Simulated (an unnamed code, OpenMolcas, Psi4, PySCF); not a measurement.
# SiNH3: results and run times by method

SiNH3 (SMILES [N][SiH3]) has 5 atoms, and is taken here as neutral and with spin multiplicity 3, which need not be its ground state.

Neighbour distances: Si–N 1.66 Å, Si–H 1.48 Å. Single points, run with the unnamed code. Settings: STO-3G (17 functions); unrestricted. Each one ran with 1 thread of an Arm Neoverse V1.

| Method | Energy (hartree) | Correlation energy (hartree) | Wall time | Notes |
| --- | --- | --- | --- | --- |
| PBE | −341.60064 | – | 1.4 s |  |
| revPBE | −341.76441 | – | 1.4 s |  |
| r²SCAN | −341.79712 | – | 4.2 s |  |
| HF | −341.03353 | – | 0.10 s |  |
| HSE06 | −341.65511 | – | 2.1 s |  |
| PBE0 | −341.66445 | – | 1.6 s |  |
| ωB97M-V | −341.85292 | – | 20 s |  |
| B2PLYP | −341.61743 | – | 1.8 s | 6 frozen orbitals |
| MP2 | −341.08274 | −0.04921 | 0.10 s | 6 frozen orbitals |
| RPA@PBE | −341.16136 | −0.14921 | 1.7 s | 6 frozen orbitals |
| CCSD(T) | −341.10820 | −0.07468 | 0.18 s | 6 frozen orbitals |
| CCSDT | −341.10854 | −0.07501 | 0.54 s | 6 frozen orbitals |
| CCSDT(Q) | −341.10856 | −0.07503 | 0.72 s | 6 frozen orbitals |
| CCSDTQ | −341.10856 | −0.07504 | 22 s | 6 frozen orbitals |
| full CI | −341.10855 | – | 1.1 s | 6 frozen orbitals |

No ratio to PBE is drawn for the higher levels, because of different settings or searches for a lower state. CCSDTQ lies 0.36 millihartree below CCSD(T).

The geometry is the same as above. Single points, computed with PySCF 2.14.0. Settings: STO-6G (17 functions); unrestricted. Each run used 1 thread of an Intel Xeon Platinum 8559C (Emerald Rapids).

| Method | Energy (hartree) | Correlation energy (hartree) | Dipole (D) | Notes |
| --- | --- | --- | --- | --- |
| PBE | −344.44846 | – | 1.36 |  |
| r²SCAN | −344.64846 | – | 1.36 |  |
| B3LYP | −344.69442 | – | 1.32 |  |
| B2PLYP | −344.45846 | – | – | 6 frozen orbitals |
| MP2 | −343.90891 | −0.04919 | – | 6 frozen orbitals |
| CISD | −343.93103 | −0.07132 | – | 6 frozen orbitals |
| CCSD(T) | −343.93432 | −0.07460 | – | 6 frozen orbitals |
| CCSDT | −343.93465 | −0.07494 | – | 6 frozen orbitals |

CCSDT lies 0.33 millihartree below CCSD(T).

The geometry is the same as above. Single points, run with Psi4 1.11. Settings: unrestricted.

| Method | Basis | Energy (hartree) | Correlation energy (hartree) | Dipole (D) | Hardware | Notes |
| --- | --- | --- | --- | --- | --- | --- |
| r²SCAN | cc-pVDZ (47 functions) | −345.85167 | – | 1.52 | 1 thread, Intel Xeon Platinum 8375C (Ice Lake) | also forces |
| ωB97X | def2-TZVPPD (136 functions) | −346.50098 | – | 1.47 | 1 thread, Intel Xeon 6975P-C (Granite Rapids) | sfX2C; density fitting |
| MP2 | 2ZaPa-NR (63 functions) | −346.23187 | −0.20078 | – | 1 thread, AMD EPYC 7B13 (Zen 3) | 6 frozen orbitals; ZORA; fitted SCF |
| CCSD(T) | cc-pVTZ (106 functions) | −345.39153 | −0.30226 | – | 1 thread, Intel Xeon Platinum 8488C (Sapphire Rapids) | 6 frozen orbitals |

No ratio to r²SCAN/cc-pVDZ is drawn for ωB97X/def2-TZVPPD, MP2/2ZaPa-NR or CCSD(T)/cc-pVTZ, since the runs differ in hardware and settings.

The geometry is the same as above. Single points, run with OpenMolcas 26.06. Settings: STO-3G (17 functions). Each run used 1 thread of an Arm Neoverse V1.

| Method | Energy (hartree) | Dipole (D) | Notes |
| --- | --- | --- | --- |
| PBE | −341.60064 | 1.33 | unrestricted |
| r²SCAN | −341.79712 | 1.32 | unrestricted |
| HF | −341.03353 | 1.27 | unrestricted |
| B3LYP | −341.84521 | 1.29 | unrestricted |
| CCSD(T) | −341.10819 | – | 6 frozen orbitals; restricted open-shell |

The CCSD(T)/cc-pVTZ run was launched with `psi4 -i input.in -o input.out -n 1`.

Each time is the wall time of a single run on a shared host, where other jobs can slow it. The unnamed code was a development build of December 2026, and later builds may differ in speed. Unless noted, its times include a search for a lower state from other starts. Results belong to these settings; their convergence is not shown here.
